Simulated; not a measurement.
# How long does r²SCAN take for TeSe2?

The system is a crystal of composition TeSe2. A relaxation of cell and atoms at the r²SCAN+rVV10 level (6 atoms, 4×4×6 k mesh) needed 49 s, on 2 threads of an AMD EPYC 7R13 (Zen 3). Every run below took under a minute.

Starting cell: 6 atoms, space group P4_2/mnm, edges of 6.615, 6.615 and 4.023 Å, angles of 90°, 29.34 Å³ per atom. Relaxation of cell and atoms, run with an electronic-structure code. Settings: plane waves to 500 eV with PAW; a 4×4×6 k mesh; no spin polarisation. r²SCAN+rVV10 took 49 s on 2 threads of an AMD EPYC 7R13 (Zen 3). Result: relaxed volume 29.58 Å³/atom, no gap.

Starting cell: 12 atoms, space group P1, edges of 6.641, 6.727 and 8.075 Å, angles of 91.1°, 90.3° and 90.4°, 30.05 Å³ per atom. Relaxation of cell and atoms, computed with an electronic-structure code. Further output: fields on a grid. Settings: plane waves to 420 eV with PAW; a 4×4×2 k mesh; no spin polarisation. PBEsol took 50 s on one NVIDIA H100 GPU and 2 threads of an AMD EPYC 7R13 (Zen 3). Result: relaxed volume 29.21 Å³/atom, gap 0.36 eV.

The r²SCAN+rVV10 run was launched with `dft run input.yaml --threads 2 --pin off --max-ram 20275MiB --backend cpu --events-out ev --progress --plain --runs-dir out`.

Times are wall-clock times, each measured once on a host shared with other jobs, which makes it rough. Other jobs may have used the GPU too. The times of the program are those of a development build of December 2026. Gaps are read on the k mesh, which can miss the band edges. Results belong to these settings; their convergence is not shown here.
